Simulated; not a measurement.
# What PBE and HSE06 cost for ZnAl15N15

The system is a supercell of composition ZnAl15N15 with a charge of +1 per cell. A run at the HSE06 level (31 atoms, 1×1×1 shifted k mesh) took 47 s, on 8 threads of an AMD EPYC 7R43 (Zen 3), building on an earlier run.

Cell: 31 atoms, edges of 6.260, 6.260 and 10.035 Å, angles of 90°, 90° and 120°, 10.98 Å³ per atom. Single points with forces, run with an electronic-structure code. Settings: a 1×1×1 shifted k mesh; spin-polarised; total moment held. Hardware for each run: 8 threads of an AMD EPYC 7R43 (Zen 3).

| Method | Basis | Gap (eV) | Largest force (eV/Å) | Net moment (μB) | Wall time | Notes |
| --- | --- | --- | --- | --- | --- | --- |
| PBE | PAW (an earlier set), 550 eV | 0.99 | 0.015 | 1.00 | 6.9 s |  |
| r²SCAN | PAW (an earlier set), 500 eV | 1.45 | 0.202 | 1.00 | 11 s |  |
| HSE06 | PAW (an earlier set), 420 eV | 1.95 | 0.296 | 1.00 | 47 s | started from an earlier run; also populations, field gradients and analysis of states |

No ratio to PBE is drawn for r²SCAN or HSE06, since the runs differ in settings. At one k point in this cell, the results of HSE06 may be off.

The HSE06 run was launched with `dft run input.yaml --threads 8 --pin off --max-ram 19783MiB --backend cpu --events-out ev --progress --plain --runs-dir out`.

Each time is the wall time of a single run on a host shared with other jobs, which makes it rough. The program was a development build of December 2026, and later builds may differ in speed. With spin, its times can include a search for a lower state. Gaps lie between the cell's highest filled and lowest empty level on the k mesh. The 1×1×1 mesh is coarse, and a denser one would cost more. The results hold for the settings shown, and need not be converged.
